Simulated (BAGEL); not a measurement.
# What HF and B3LYP cost for CH4BN2P

CH4BN2P (SMILES N#CB(N)P) has 9 atoms, and is taken here as neutral and with spin multiplicity 1. A run at the B3LYP/6-31G* level (82 basis functions) took 7.8 s in BAGEL, on 1 thread of an Arm Neoverse V2. Every run below took under ten seconds.

Neighbour distances include: B–P 1.92 Å, C–N 1.15 Å, B–N 1.38 Å, B–C 1.53 Å. Single points, computed with BAGEL 1.2.2. Settings: 6-31G* (82 functions); density fitting with qzvpp-jkfit. Each one ran with 1 thread of an Arm Neoverse V2.
- HF: 1.6 s; energy −514.54609 hartree, HOMO–LUMO gap 12.71 eV, dipole 4.53 D
- B3LYP: 7.8 s; energy −516.25019 hartree, HOMO–LUMO gap 5.88 eV, dipole 4.55 D
- PBE0: 7.8 s; energy −515.88926 hartree, HOMO–LUMO gap 6.27 eV, dipole 4.58 D

No ratio to HF is drawn for B3LYP or PBE0, because of a very short run.

The B3LYP run was launched with `BAGEL_NUM_THREADS=1 BAGEL input.json > input.out`.

Times are wall-clock times, each measured once on a shared host, where other jobs can slow it. Results belong to these settings; their convergence is not shown here.
